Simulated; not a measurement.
# C2NaOTe: results and run times by method

C2NaOTe (SMILES [O-][C]12[Na-][C+]1[Te]2) has 5 atoms, and is taken here with a charge of −1 and with spin multiplicity 3, which need not be its ground state. A run at the r²SCAN-D4/def2-SVPD level (116 basis functions) needed 6.0 s, on 2 threads of an Arm Neoverse V1.

Neighbour distances: C–Te 2.18 to 2.41 Å, Na–C 2.56 to 2.79 Å, C–O 1.22 Å, C–C 1.30 Å. Single points, run with an electronic-structure code. Settings: unrestricted. Hardware for each run: 2 threads of an Arm Neoverse V1.

| Method | Basis | Energy (hartree) | Wall time | Notes |
| --- | --- | --- | --- | --- |
| r²SCAN-D4 | def2-SVPD (116 functions) | −581.56194 | 6.0 s | no search from other starts; core potential |
| HF | STO-3G (51 functions) | −6855.23123 | 3.9 s |  |

No cost ratio is given, since the runs differ in settings.

The r²SCAN-D4/def2-SVPD run was launched with `dft run input.yaml --threads 2 --pin off --max-ram 4350MiB --events-out events.jsonl --progress --plain --runs-dir runs`.

Each time is the wall time of a single run on a host shared with other jobs, which makes it rough. The program was a development build of December 2026, and later builds may differ in speed. Unless noted, its times include a search for a lower state from other starts. Results belong to these settings; their convergence is not shown here.
